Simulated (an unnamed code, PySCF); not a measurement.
# Timings for C4H4N2O3: r²SCAN, CCSD(T) and more

C4H4N2O3 (SMILES COC(=O)c1nnco1) has 13 atoms, and is taken here as neutral and with spin multiplicity 1. A run at the CCSD(T)/def2-SVP level (146 basis functions) needed 49 s in the unnamed code, on 4 threads of an Arm Neoverse V1.

Neighbour distances include: C–O 1.20 to 1.43 Å, N–N 1.38 Å, C–N 1.30 Å, C–C 1.49 Å. Single points, run with the unnamed code. Each one ran with 4 threads of an Arm Neoverse V1.
- MP2 (def2-TZVPP, 335 functions; 9 frozen orbitals): 11 s; energy −489.15181 hartree, correlation energy −1.71211 hartree
- CCSD(T) (def2-SVP, 146 functions; 9 frozen orbitals): 49 s; energy −488.32631 hartree, correlation energy −1.46437 hartree

No cost ratio is given, since the runs differ in settings.

Another geometry was used too. Neighbour distances include: C–O 1.20 to 1.42 Å, N–N 1.34 Å, C–N 1.29 to 1.30 Å, C–C 1.48 Å. NMR calculation with field gradients and fields on a grid, run with PySCF 2.14.0 (with in-house routines). Settings: pcSseg-1 (173 functions); density fitting; PBE0. Result: mean C shielding 51.3 ppm, mean H shielding 26.41 ppm, HOMO–LUMO gap 6.33 eV.

Neighbour distances include: C–O 1.20 to 1.42 Å, N–N 1.34 Å, C–N 1.29 to 1.30 Å, C–C 1.48 Å. Single point, computed with the unnamed code. Settings: def2-SVP (146 functions); no search from other starts. r²SCAN-D4 took 2.0 s on 4 threads of an Arm Neoverse V1. Result: energy −489.34818 hartree.

The CCSD(T)/def2-SVP run was launched with `dft run input.yaml --threads 4 --pin off --max-ram 7830MiB --events-out events.jsonl --progress --plain --runs-dir runs`.

Each time is the wall time of a single run on a host shared with other jobs, which makes it rough. The times of the unnamed code are those of a development build of December 2026. Unless noted, its times include a search for a lower state from other starts. Results belong to these settings; their convergence is not shown here.
